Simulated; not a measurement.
# CH7BSSi2: results and run times by method

CH7BSSi2 (SMILES B[SiH]1C[SiH2]S1) has 12 atoms, and is taken here as neutral and with spin multiplicity 1. A geometry optimisation at the PBE0/STO-3G level (44 basis functions) finished in 28 s, on 1 thread of an AMD EPYC 9R45 (Zen 5). Every run below took under a minute.

Neighbour distances at the start include: Si–S 2.17 to 2.22 Å, Si–C 1.83 to 1.86 Å, B–Si 1.95 Å, Si–H 1.40 to 1.48 Å. Geometry optimisations, run with an electronic-structure code.
- PBE-D4 (def2-SVP, 117 functions): 26 s on 4 threads of an Arm Neoverse V1; energy −1043.45394 hartree, dipole 3.14 D
- PBE0 (STO-3G, 44 functions; unrestricted): 28 s on 1 thread of an AMD EPYC 9R45 (Zen 5); energy −1032.02614 hartree, dipole 1.34 D

No ratio is drawn from the two times, since the runs differ in hardware and settings.

The PBE0/STO-3G run was launched with `dft run input.yaml --threads 1 --pin off --max-ram 2048MiB --backend cpu --events-out ev --progress --plain --runs-dir out`.

Each time is the wall time of a single run on a shared host, where other jobs can slow it. The program was a development build of December 2026, and later builds may differ in speed. Unless noted, its times include a search for a lower state from other starts. Results belong to these settings; their convergence is not shown here.
